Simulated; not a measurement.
# The cost of calculations on GeI2

The system is a crystal of composition GeI2. A run at the G₀W₀@PBE level (3 atoms, 6×6×4 k mesh) took 38 s, on one NVIDIA H100 GPU and 2 threads of an AMD EPYC 7R13 (Zen 3). Every run below took under five minutes.

Cell: 3 atoms, space group P-3m1, edges of 4.224, 4.224 and 6.883 Å, angles of 90°, 90° and 120°, 35.46 Å³ per atom. Single points, computed with an electronic-structure code. Settings: no spin polarisation.

| Method | Basis | k mesh | Gap (eV) | Pressure (GPa) | Largest force (eV/Å) | Wall time | Hardware | Notes |
| --- | --- | --- | --- | --- | --- | --- | --- | --- |
| PBE | PAW, 420 eV | 6×6×4 | 1.92 | 1.4 | 0.035 | 1.4 s | 4 threads, Arm Neoverse V1 | also forces and stress |
| r²SCAN | PAW, 500 eV | 12×12×4 | 2.22 | 0.8 | 0.018 | 31 s | 2 threads, Arm Neoverse N1 | also forces, stress and bands on a path |
| HSE06 | PAW, 420 eV | 6×6×4 | 2.59 | 0.7 | 0.090 | 96 s | 4 threads, Arm Neoverse V1 | also forces, stress and bands on a path |
| G₀W₀@HSE06 | PAW, 420 eV | 6×6×4 | 2.99 | – | – | 1.7 min | 1 × NVIDIA H100 + 2 threads, AMD EPYC 7R13 (Zen 3) | 583 empty bands; screening to 180 eV; contour deformation |
| G₀W₀@PBE | PAW, 420 eV | 6×6×4 | 2.71 | – | – | 38 s | 1 × NVIDIA H100 + 2 threads, AMD EPYC 7R13 (Zen 3) | 583 empty bands; screening to 180 eV; contour deformation |
| G₀W₀@PBE0 | PAW, 420 eV | 6×6×4 | 3.18 | – | – | 2.7 min | 1 × NVIDIA H100 + 2 threads, AMD EPYC 7R13 (Zen 3) | 583 empty bands; screening to 180 eV; contour deformation |

No ratio to PBE is drawn for the higher levels, since the runs differ in hardware or settings. From PBE to HSE06 the gap goes from 1.92 to 2.59 eV. The 2.99 eV of G₀W₀@HSE06 is a quasiparticle gap; its starting point has 2.59 eV.

Starting cell: 9 atoms, space group P-3m1, edges of 4.263, 4.263 and 21.802 Å, angles of 90°, 90° and 120°, 38.13 Å³ per atom. Relaxations of cell and atoms, computed with an electronic-structure code. Settings: a 6×6×2 k mesh; no spin polarisation. Each one ran with 1 thread of an Arm Neoverse V1.

| Method | Basis | Relaxed volume (Å³/atom) | Gap (eV) | Wall time |
| --- | --- | --- | --- | --- |
| PBE | PAW, 420 eV | 41.26 | 2.04 | 3.5 min |
| r²SCAN | PAW, 500 eV | 38.00 | 2.32 | 2.9 min |

No cost ratio is given, since the runs differ in settings.

The r²SCAN (relaxation) run was launched with `dft run input.yaml --threads 1 --pin off --max-ram 2560MiB --backend cpu --events-out ev --progress --plain --runs-dir out`.

Times are wall-clock times, each measured once on a shared host, where other jobs can slow it. Other jobs may have used the GPU too. The times of the program are those of a development build of December 2026. Gaps are read on the k mesh, which can miss the band edges. The results hold for the settings shown, and need not be converged.
